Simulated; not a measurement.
What HF and r²SCAN cost for NaGaSi3H6

NaGaSi3H6 has 11 atoms, and is taken here as neutral and with spin multiplicity 1. A run at the r²SCAN-D4/def2-SVP level (131 basis functions) took 16 s, on 2 threads of an AMD EPYC (Zen 3). Every run below took under a minute.

Neighbour distances include: Ga–Si 2.50 to 2.52 Å, Si–Si 2.30 Å, Na–Si 2.86 Å, Si–H 1.47 to 1.52 Å. No bond of normal length joins NaGaSi3H4, H and H, which come within 2.24 Å. Single points, computed with an electronic-structure code. Hardware for each run: 2 threads of an AMD EPYC (Zen 3).

Method     Basis                     Energy (hartree)  Wall time  Notes
r²SCAN-D4  def2-SVP (131 functions)  −2958.27866       16 s       no search from other starts
HF         STO-3G (60 functions)     −2920.51391       9.4 s

No cost ratio is given, since the runs differ in settings.

The r²SCAN-D4/def2-SVP run was launched with:
    dft run input.yaml --threads 2 --pin off --max-ram 4350MiB --events-out events.jsonl --progress --plain --runs-dir runs

Times are wall-clock times, each measured once on a host shared with other jobs, which makes it rough. The program was a development build of December 2026, and later builds may differ in speed. Unless noted, its times include a search for a lower state from other starts. The results hold for the settings shown, and need not be converged.
